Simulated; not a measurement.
# How long does PBE0-DH take for CH6FInOSi?

CH6FInOSi has 11 atoms, and is taken here with a charge of +1 and with spin multiplicity 2. A run at the PBE0-DH/def2-SVP level (116 basis functions) finished in 18 s, on 4 threads of an Intel Xeon 6975P-C (Granite Rapids). Every run below took under a minute.

Neighbour distances include: In–O 2.35 Å, Si–F 1.62 Å, Si–O 1.72 Å, C–O 1.42 Å. Single points with forces, computed with an electronic-structure code. Settings: def2-SVP (116 functions); unrestricted; core potential. Each run used 4 threads of an Intel Xeon 6975P-C (Granite Rapids).
- BLYP: 1.9 s; energy −695.82321 hartree
- PBE0-DH (12 frozen orbitals): 18 s; energy −695.41083 hartree

No ratio is drawn from the two times, since the runs differ in settings.

The PBE0-DH run was launched with `dft run in.yaml --threads 4 --pin off --events-out ev --progress --plain --max-ram 10444MiB`.

Each time is the wall time of a single run on a host shared with other jobs, which makes it rough. The times of the program are those of a development build of December 2026. Unless noted, its times include a search for a lower state from other starts. The results hold for the settings shown, and need not be converged.
